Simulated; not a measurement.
# How long does CCSD(T) take for Si3HCl?

Si3HCl (SMILES Cl[SiH]1[Si]#[Si]1) has 5 atoms, and is taken here as neutral and with spin multiplicity 1. A run at the CCSD(T)/def2-TZVP level (154 basis functions) took 78 s, on 1 thread of an AMD EPYC (Zen 3). Every run below took under five minutes.

Neighbour distances: Si–Cl 2.10 Å, Si–Si 2.20 to 2.56 Å, Si–H 1.49 Å. Single points, computed with an electronic-structure code. Each run used 1 thread of an AMD EPYC (Zen 3).

| Method | Basis | Energy (hartree) | Correlation energy (hartree) | HOMO–LUMO gap (eV) | Dipole (D) | Wall time | Notes |
| --- | --- | --- | --- | --- | --- | --- | --- |
| PBE0 | def2-TZVPD (184 functions) | −1328.75661 | – | 2.89 | 0.65 | 27 s | also forces |
| CCSD(T) | def2-TZVP (154 functions) | −1327.42685 | −0.58346 | – | – | 78 s | 20 frozen orbitals |

No ratio is drawn from the two times, since the runs differ in settings.

Another geometry was used too. Neighbour distances: Si–Cl 2.32 Å, Si–Si 2.32 to 2.51 Å, Si–H 1.47 Å. Single point, run with an electronic-structure code. Settings: def2-SVP (77 functions); no search from other starts. r²SCAN-D4 took 5.4 s on 1 thread of an AMD EPYC (Zen 3). Result: energy −1328.65950 hartree, HOMO–LUMO gap 0.43 eV.

The CCSD(T)/def2-TZVP run was launched with `dft run input.yaml --threads 1 --pin off --max-ram 2610MiB --events-out events.jsonl --progress --plain --runs-dir runs`.

Each time is the wall time of a single run on a shared host, where other jobs can slow it. The times of the program are those of a development build of December 2026. Unless noted, its times include a search for a lower state from other starts. The results hold for the settings shown, and need not be converged.
